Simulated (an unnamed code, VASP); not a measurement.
# Timings for In4Bi3N: PBE, HSE06 and more

The system is a crystal of composition In4Bi3N. A run at the HSE06 level (8 atoms, 2×2×2 k mesh) needed 51 s in the unnamed code, on one NVIDIA H100 GPU and 2 threads of an AMD EPYC 7R13 (Zen 3).

Cell: 8 atoms, space group P-43m, edges of 6.308 Å, angles of 90°, 31.38 Å³ per atom. Single points with forces, stress and bands on a path, run with the unnamed code. Settings: no spin polarisation.

| Method | Basis | k mesh | Gap (eV) | Pressure (GPa) | Largest force (eV/Å) | Wall time | Hardware | Notes |
| --- | --- | --- | --- | --- | --- | --- | --- | --- |
| PBE | PAW, 420 eV | 4×4×4 | none | 1.7 | 0.048 | 22 s | 2 threads, AMD EPYC 7R13 (Zen 3) | also fields on a grid |
| r²SCAN | PAW, 500 eV | 4×4×4 | none | 0.0 | 0.001 | 15 s | 2 threads, AMD EPYC 7R13 (Zen 3) | also fields on a grid |
| HSE06 | PAW, 420 eV | 2×2×2 | none | −0.2 | 0.198 | 51 s | 1 × NVIDIA H100 + 2 threads, AMD EPYC 7R13 (Zen 3) |  |

No ratio to PBE is drawn for r²SCAN or HSE06, since the runs differ in hardware or settings.

The cell is the same as above. Single points with forces and stress, computed with VASP 6.6.1. Settings: no spin polarisation.

| Method | Basis | k mesh | Gap (eV) | Pressure (GPa) | Largest force (eV/Å) | Hardware | Notes |
| --- | --- | --- | --- | --- | --- | --- | --- |
| PBE | PAW (Bi_d, In_d, N), 600 eV | 4×4×4 | none | 1.7 | 0.034 | 1 MPI rank, AMD EPYC (Zen 5) | also fields on a grid |
| r²SCAN | PAW (Bi_d, In_d, N), 660 eV | 4×4×4 | none | 0.1 | 0.027 | 1 MPI rank, Intel Xeon |  |
| HSE06 | PAW (Bi_d, In_d, N), 520 eV | 2×2×2 | none | −0.2 | 0.221 | 4 MPI ranks, Intel Xeon Platinum 8375C (Ice Lake) | also fields on a grid |

Starting cell: 8 atoms, space group P-43m, edges of 6.392 Å, angles of 90°, 32.64 Å³ per atom. Relaxation of cell and atoms, run with the unnamed code. Further output: fields on a grid. Settings: plane waves to 500 eV with PAW; a 4×4×4 k mesh; no spin polarisation. r²SCAN took 51 s on 2 threads of an AMD EPYC 7R13 (Zen 3). Result: relaxed volume 31.38 Å³/atom, no gap.

The r²SCAN (unnamed code, relaxation) run was launched with `dft run input.yaml --threads 2 --pin off --max-ram 29491MiB --backend cpu --events-out ev --progress --plain --runs-dir out`.

Each time is the wall time of a single run on a host shared with other jobs, which makes it rough. Other jobs may have used the GPU too. The times of the unnamed code are those of a development build of December 2026. The 2×2×2 mesh is coarse, and a denser one would cost more. The results hold for the settings shown, and need not be converged.
